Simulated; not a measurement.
# The cost of calculations on C6H3ClO

C6H3ClO (SMILES C#Cc1occc1Cl) has 11 atoms, and is taken here as neutral and with spin multiplicity 1. A run at the CCSD(T)/def2-SVP level (131 basis functions) took 18 s, on 4 threads of an Arm Neoverse V1.

Neighbour distances: C–Cl 1.72 Å, C–O 1.36 to 1.38 Å, C–C 1.23 to 1.43 Å, C–H 1.08 to 1.09 Å. Single points, run with an electronic-structure code. Hardware for each run: 4 threads of an Arm Neoverse V1.

| Method | Basis | Energy (hartree) | Correlation energy (hartree) | Wall time | Notes |
| --- | --- | --- | --- | --- | --- |
| MP2 | def2-TZVPP (301 functions) | −764.67716 | −1.34681 | 8.1 s | 12 frozen orbitals |
| CCSD(T) | def2-SVP (131 functions) | −763.99363 | −1.16643 | 18 s | 12 frozen orbitals |

No cost ratio is given, since the runs differ in settings.

Another geometry was used too. Neighbour distances: C–Cl 1.71 Å, C–O 1.34 to 1.35 Å, C–C 1.20 to 1.42 Å, C–H 1.05 to 1.07 Å. Single point, run with an electronic-structure code. Settings: def2-SVP (131 functions); no search from other starts. r²SCAN-D4 took 1.6 s on 4 threads of an Arm Neoverse V1. Result: energy −765.19662 hartree.

The CCSD(T)/def2-SVP run was launched with `dft run input.yaml --threads 4 --pin off --max-ram 7830MiB --events-out events.jsonl --progress --plain --runs-dir runs`.

Each time is the wall time of a single run on a shared host, where other jobs can slow it. The times of the program are those of a development build of December 2026. Unless noted, its times include a search for a lower state from other starts. Results belong to these settings; their convergence is not shown here.
